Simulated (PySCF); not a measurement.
# C4H5N2 at 3 levels of theory: results, times and hardware

C4H5N2 (SMILES Cc1[c]nc[nH]1) has 11 atoms, and is taken here as neutral and with spin multiplicity 2. A run at the PBE0-D3(BJ)/def2-TZVP level (216 basis functions) needed 37 s in PySCF, on 1 thread of an Arm Neoverse N1.

Neighbour distances: C–N 1.32 to 1.38 Å, C–C 1.37 to 1.48 Å, N–H 1.01 Å, C–H 1.09 to 1.10 Å. Single points, run with PySCF 2.14.0 (with in-house routines). Settings: def2-TZVP (216 functions); unrestricted; density fitting. Each one ran with 1 thread of an Arm Neoverse N1.

| Method | Energy (hartree) | Dipole (D) | Wall time |
| --- | --- | --- | --- |
| OPBE | −264.83701 | 4.25 | 44 s |
| M06 | −264.75244 | 4.30 | 86 s |
| PBE0-D3(BJ) | −264.64265 | 4.41 | 37 s |

On like hardware and at like settings, PBE0-D3(BJ) took about 0.84 times as long as OPBE. A ratio under one can come from fewer iterations or a quieter host. No ratio to OPBE is drawn for M06, since the runs differ in settings.

Times are wall-clock times, each measured once on a shared host, where other jobs can slow it. Results belong to these settings; their convergence is not shown here.
